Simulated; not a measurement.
# The cost of calculations on C5H9NOSi

C5H9NOSi (SMILES COC1=C[SiH2]C=C1N) has 17 atoms, and is taken here as neutral and with spin multiplicity 1. A run at the CCSD(T)/def2-SVP level (161 basis functions) needed 2.3 min, on 2 threads of an Arm Neoverse V1. Every run below took under five minutes.

Neighbour distances include: Si–C 1.86 to 1.87 Å, C–O 1.35 to 1.41 Å, C–N 1.37 Å, C–C 1.35 to 1.51 Å. Single points, computed with an electronic-structure code. Hardware for each run: 2 threads of an Arm Neoverse V1.

| Method | Basis | Energy (hartree) | Correlation energy (hartree) | Wall time | Notes |
| --- | --- | --- | --- | --- | --- |
| MP2 | def2-TZVPP (385 functions) | −614.29560 | −1.36992 | 35 s | 12 frozen orbitals |
| CCSD(T) | def2-SVP (161 functions) | −613.67216 | −1.21762 | 2.3 min | 12 frozen orbitals |

No ratio is drawn from the two times, since the runs differ in settings.

Another geometry was used too. Neighbour distances include: Si–C 1.86 to 1.88 Å, C–O 1.37 to 1.40 Å, C–N 1.37 Å, C–C 1.34 to 1.48 Å. Single point, computed with an electronic-structure code. Settings: def2-SVP (161 functions); no search from other starts. r²SCAN-D4 took 5.1 s on 2 threads of an Arm Neoverse V1. Result: energy −614.84275 hartree, HOMO–LUMO gap 3.42 eV.

The CCSD(T)/def2-SVP run was launched with `dft run input.yaml --threads 2 --pin off --max-ram 5220MiB --events-out events.jsonl --progress --plain --runs-dir runs`.

Times are wall-clock times, each measured once on a host shared with other jobs, which makes it rough. The times of the program are those of a development build of December 2026. Unless noted, its times include a search for a lower state from other starts. The results hold for the settings shown, and need not be converged.
